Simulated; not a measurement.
# How long does r²SCAN take for Pd3Tl?

The system is a periodic cell of composition Pd3Tl. A relaxation of cell and atoms at the r²SCAN level (4 atoms, 12×12×12 k mesh) finished in 3.5 min, on 1 thread of an Arm Neoverse V2. Every run below took under five minutes.

Starting cell: 4 atoms, edges of 4.048, 4.048 and 4.065 Å, angles of 90°, 16.65 Å³ per atom. Relaxations of cell and atoms, computed with an electronic-structure code. Settings: a 12×12×12 k mesh; no spin polarisation. Each run used 1 thread of an Arm Neoverse V2.
- PBE (plane waves to 420 eV with PAW; also fields on a grid): 3.1 min; relaxed volume 17.05 Å³/atom, no gap
- r²SCAN (plane waves to 500 eV with PAW): 3.5 min; relaxed volume 16.57 Å³/atom, no gap

No cost ratio is given, since the runs differ in settings.

The r²SCAN run was launched with `dft run input.yaml --threads 1 --pin off --max-ram 3072MiB --backend cpu --events-out ev --progress --plain --runs-dir out`.

Each time is the wall time of a single run on a host shared with other jobs, which makes it rough. The times of the program are those of a development build of December 2026. Results belong to these settings; their convergence is not shown here.
